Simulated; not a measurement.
The cost of calculations on InSiNH3OF

InSiNH3OF has 8 atoms, and is taken here as neutral and with spin multiplicity 1. A run at the CCSD(T)/def2-SVP level (101 basis functions) needed 13 s, on 2 threads of an Intel Xeon Platinum 8259CL (Cascade Lake).

Neighbour distances include: In–N 2.19 Å, Si–F 1.64 Å, Si–O 1.69 Å, Si–N 1.68 Å. Single points, computed with an electronic-structure code. Settings: core potential. Each run used 2 threads of an Intel Xeon Platinum 8259CL (Cascade Lake).

Method   Basis                       Energy (hartree)  Correlation energy (hartree)  Wall time  Notes
MP2      def2-TZVPP (227 functions)  −710.04534        −1.09167                      9.0 s      12 frozen orbitals
CCSD(T)  def2-SVP (101 functions)    −709.29252        −0.75055                      13 s       12 frozen orbitals

No cost ratio is given, since the runs differ in settings.

Another geometry was used too. Neighbour distances include: In–N 2.23 Å, Si–F 1.70 Å, Si–O 1.62 Å, Si–N 1.68 Å. Single point, computed with an electronic-structure code. Settings: def2-SVP (101 functions); no search from other starts; core potential. r²SCAN-D4 took 2.2 s on 2 threads of an Intel Xeon Platinum 8259CL (Cascade Lake). Result: energy −711.07974 hartree, HOMO–LUMO gap 4.16 eV.

The CCSD(T)/def2-SVP run was launched with:
    dft run input.yaml --threads 2 --pin off --max-ram 4350MiB --events-out events.jsonl --progress --plain --runs-dir runs

Each time is the wall time of a single run on a shared host, where other jobs can slow it. The times of the program are those of a development build of December 2026. Unless noted, its times include a search for a lower state from other starts. The results hold for the settings shown, and need not be converged.
